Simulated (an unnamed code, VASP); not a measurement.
# What PBE and HSE06 cost for B4SbP3

The system is a crystal of composition B4SbP3. A run at the HSE06 level (8 atoms, 4×4×4 k mesh) finished in 72 s in the unnamed code, on 4 threads of an Intel Xeon 6975P-C (Granite Rapids).

Cell: 8 atoms, space group Cm, edges of 5.769, 5.769 and 5.792 Å, angles of 99.5°, 99.5° and 33.5°, 13.11 Å³ per atom. Single points with forces, stress and bands on a path, computed with the unnamed code. Settings: no spin polarisation. Hardware for each run: 4 threads of an Intel Xeon 6975P-C (Granite Rapids).

| Method | Basis | k mesh | Gap (eV) | Pressure (GPa) | Largest force (eV/Å) | Wall time |
| --- | --- | --- | --- | --- | --- | --- |
| PBE | PAW, 420 eV | 8×8×4 | 0.62 | 1.3 | 0.093 | 5.1 s |
| r²SCAN | PAW, 500 eV | 8×8×4 | 0.75 | 0.0 | 0.004 | 6.8 s |
| HSE06 | PAW, 420 eV | 4×4×4 | 1.27 | −1.4 | 0.056 | 72 s |
| PBE0 | PAW, 420 eV | 4×4×4 | 1.96 | −1.5 | 0.067 | 84 s |

No ratio to PBE is drawn for r²SCAN, HSE06 or PBE0, since the runs differ in settings.

Starting cell: 8 atoms, space group Cm, edges of 5.785, 5.785 and 5.809 Å, angles of 99.5°, 99.5° and 33.5°, 13.23 Å³ per atom. Relaxation of cell and atoms, run with VASP 6.6.1. Settings: plane waves to 550 eV with PAW (B, P, Sb); an 8×8×4 k mesh; no spin polarisation; r²SCAN. Result: relaxed volume 13.10 Å³/atom, gap 0.75 eV.

The HSE06 run was launched with `dft run input.yaml --threads 4 --pin off --max-ram 6451MiB --backend cpu --events-out ev --progress --plain --runs-dir out`.

Each time is the wall time of a single run on a host shared with other jobs, which makes it rough. The times of the unnamed code are those of a development build of December 2026. Gaps are read on the k mesh, which can miss the band edges. The results hold for the settings shown, and need not be converged.
